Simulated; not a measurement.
# Timings for Hf3SnS4: PBE and r²SCAN

The system is a crystal of composition Hf3SnS4. A run at the r²SCAN level (8 atoms, 12×12×2 k mesh) needed 1.7 min, on 1 thread of an Intel Xeon at 2.7 GHz.

Cell: 8 atoms, space group P3m1, edges of 3.622, 3.622 and 17.749 Å, angles of 90°, 90° and 120°, 25.21 Å³ per atom. Single points with forces and stress, computed with an electronic-structure code. Settings: no spin polarisation. Each run used 1 thread of an Intel Xeon at 2.7 GHz.
- PBE (plane waves to 420 eV with PAW; 6×6×2 mesh): 19 s; no gap, pressure 0.0 GPa, largest force 0.101 eV/Å
- r²SCAN (plane waves to 500 eV with PAW; 12×12×2 mesh): 1.7 min; no gap, pressure −1.1 GPa, largest force 0.195 eV/Å

No cost ratio is given, since the runs differ in settings.

The r²SCAN run was launched with `dft run input.yaml --threads 1 --pin off --max-ram 2560MiB --backend cpu --events-out ev --progress --plain --runs-dir out`.

Times are wall-clock times, each measured once on a shared host, where other jobs can slow it. The program was a development build of December 2026, and later builds may differ in speed. Results belong to these settings; their convergence is not shown here.
